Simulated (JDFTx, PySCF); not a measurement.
The cost of calculations on GeH2O2

The system is GeH2O2 in a periodic box. A run at the G₀W₀@PBE0 level (5 atoms, 1×1×1 k mesh) finished in 15 s in PySCF, on 2 threads of an Intel Xeon at 2.7 GHz, building on an earlier run.

Cell: 5 atoms, edges of 12.000, 11.000 and 11.000 Å, angles of 90°. Single points, computed with PySCF 2.14.0. Settings: Gaussian basis def2-svp (all-electron); a 1×1×1 k mesh; no spin polarisation; integrals read from an earlier run. Each run used 2 threads of an Intel Xeon at 2.7 GHz.

Method     Gap (eV)  Correlation energy (eV/atom)  Wall time  Notes
RPA@PBE    –         −4.665                        25 s       11 frozen bands; time includes a second solve with a finite-size correction
G₀W₀@PBE0  10.38     –                             15 s       11 frozen bands

No cost ratio is given, because of a start from an earlier run. The 10.38 eV of G₀W₀@PBE0 is a quasiparticle gap; its starting point has 6.34 eV.

Cell: 5 atoms, edges of 12.000, 11.000 and 11.000 Å, angles of 90°. Its atoms' positions may differ from those above. Single point with forces, run with JDFTx 1.7.0 (patched build). Settings: plane waves to 1143 eV with PseudoDojo-SR-PBE-0.5-standard with smoothed tails; a 1×1×1 k mesh; no spin polarisation. PBE result: gap 4.54 eV, largest force 0.621 eV/Å.

The forces show that the atoms are well away from equilibrium.

The G₀W₀@PBE0 run was launched with:
    OMP_NUM_THREADS=2 python -u run.py > log

Times are wall-clock times, each measured once on a host shared with other jobs, which makes it rough. Gaps lie between the cell's highest filled and lowest empty level on the k mesh. The results hold for the settings shown, and need not be converged.
